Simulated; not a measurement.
# Timings for CoIn32O48: PBE and r²SCAN

The system is a supercell of composition CoIn32O48 with a charge of +2 per cell. A run at the r²SCAN level (81 atoms, 1×1×1 k mesh) finished in 3.8 min, on 8 threads of an Intel Xeon Platinum 8488C (Sapphire Rapids).

Cell: 81 atoms, edges of 10.289 Å, angles of 90°, 13.45 Å³ per atom. Single points with forces, run with an electronic-structure code. Settings: a 1×1×1 k mesh; spin-polarised; total moment held.
- PBE (plane waves to 420 eV with PAW (an earlier set); started from an earlier run): 4.5 s on one NVIDIA H100 GPU and 4 threads of an AMD EPYC 7R13 (Zen 3); gap 0.03 eV, largest force 0.040 eV/Å, net moment 1.00 μB
- r²SCAN (plane waves to 500 eV with PAW (an earlier set)): 3.8 min on 8 threads of an Intel Xeon Platinum 8488C (Sapphire Rapids); gap 0.04 eV, net moment 1.00 μB
- r²SCAN (plane waves to 500 eV with PAW (an earlier set)): 24 s on one NVIDIA H100 GPU and 4 threads of an AMD EPYC 7R13 (Zen 3); gap 0.04 eV, net moment 1.00 μB

No ratio to PBE is drawn for r²SCAN (CPU) or r²SCAN (GPU), since the runs differ in hardware or settings.

The r²SCAN (CPU) run was launched with `dft run input.yaml --threads 8 --pin off --max-ram 19783MiB --backend cpu --events-out ev --progress --plain --runs-dir out`.

Times are wall-clock times, each measured once on a shared host, where other jobs can slow it. Other jobs may have used the GPU too. The times of the program are those of a development build of December 2026. With spin, its times can include a search for a lower state. Gaps lie between the cell's highest filled and lowest empty level on the k mesh. Some runs may not have reached the lowest state. The results hold for the settings shown, and need not be converged.
